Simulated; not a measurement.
# How long does r²SCAN take for CH2GaMgN?

CH2GaMgN has 6 atoms, and is taken here as neutral and with spin multiplicity 1. A run at the r²SCAN-D4/def2-SVP level (88 basis functions) finished in 3.6 s, on 2 threads of an Intel Xeon at 2.5 GHz (Skylake/Cascade Lake). Every run below took under ten seconds.

Neighbour distances include: Ga–N 2.09 Å, Ga–C 2.13 Å, Mg–N 1.99 Å, Mg–C 2.63 Å. Single points, run with an electronic-structure code. Hardware for each run: 2 threads of an Intel Xeon at 2.5 GHz (Skylake/Cascade Lake).
- r²SCAN-D4 (def2-SVP, 88 functions; no search from other starts): 3.6 s; energy −2218.44984 hartree, HOMO–LUMO gap 1.88 eV
- HF (STO-3G, 39 functions): 3.9 s; energy −2190.18224 hartree

No ratio is drawn from the two times, since the runs differ in settings.

The r²SCAN-D4/def2-SVP run was launched with `dft run input.yaml --threads 2 --pin off --max-ram 4350MiB --events-out events.jsonl --progress --plain --runs-dir runs`.

Each time is the wall time of a single run on a shared host, where other jobs can slow it. The times of the program are those of a development build of December 2026. Unless noted, its times include a search for a lower state from other starts. The results hold for the settings shown, and need not be converged.
